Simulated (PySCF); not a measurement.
# What LC-ωPBE and PBE0 cost for C5H10FOS

C5H10FOS (SMILES C=CC(F)[S+](C)(C)=O) has 18 atoms, and is taken here with a charge of +1 and with spin multiplicity 1. A TDDFT calculation at the PBE0/def2-SVPD level (253 basis functions) finished in 42 s in PySCF, on 1 thread of an Arm Neoverse V2. Every run below took under a minute.

Neighbour distances include: S–O 1.42 Å, C–S 1.80 to 1.89 Å, C–F 1.35 Å, C–C 1.32 to 1.48 Å. TDDFT calculations with polarisability, computed with PySCF 2.14.0 (with in-house routines). Settings: density fitting. Each one ran with 1 thread of an Arm Neoverse V2.

| Method | Basis | Lowest singlet excitation (eV) | HOMO–LUMO gap (eV) | Wall time | Notes |
| --- | --- | --- | --- | --- | --- |
| LC-ωPBE | 6-31G (96 functions) | 6.83 | 11.65 | 17 s | 6 singlets; Tamm–Dancoff |
| PBE0 | def2-SVPD (253 functions) | 6.03 | 6.81 | 42 s | 6 singlets and 2 triplets |

No cost ratio is given, since the runs differ in settings.

Times are wall-clock times, each measured once on a host shared with other jobs, which makes it rough. Results belong to these settings; their convergence is not shown here.
